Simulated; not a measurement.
B2H3S at 6 levels of theory: results, times and hardware

B2H3S has 6 atoms, and is taken here as neutral and with spin multiplicity 2. A run at the CCSD(T)/def2-TZVPP level (146 basis functions) needed 34 s, on 2 threads of an Arm Neoverse V2. Every run below took under a minute.

Neighbour distances: B–S 1.77 to 1.80 Å, B–H 1.19 Å. Single points, computed with an electronic-structure code. Settings: def2-TZVPP (146 functions); unrestricted. Hardware for each run: 2 threads of an Arm Neoverse V2.

Method     Energy (hartree)  Correlation energy (hartree)  Wall time  Notes
PBE-D4     −449.39846        –                             2.6 s
r²SCAN-D4  −449.59797        –                             4.7 s
B3LYP-D4   −449.69579        –                             2.9 s
PBE0-D4    −449.44718        –                             2.9 s
ωB97M-V    −449.59990        –                             9.5 s
CCSD(T)    −449.04196        −0.40626                      34 s       7 frozen orbitals

No ratio to PBE-D4 is drawn for the higher levels, because of different settings or searches for a lower state.

The CCSD(T) run was launched with:
    dft run in.yaml --threads 2 --pin off --events-out ev --progress --plain --max-ram 4352MiB

Times are wall-clock times, each measured once on a host shared with other jobs, which makes it rough. The times of the program are those of a development build of December 2026. Unless noted, its times include a search for a lower state from other starts. Results belong to these settings; their convergence is not shown here.
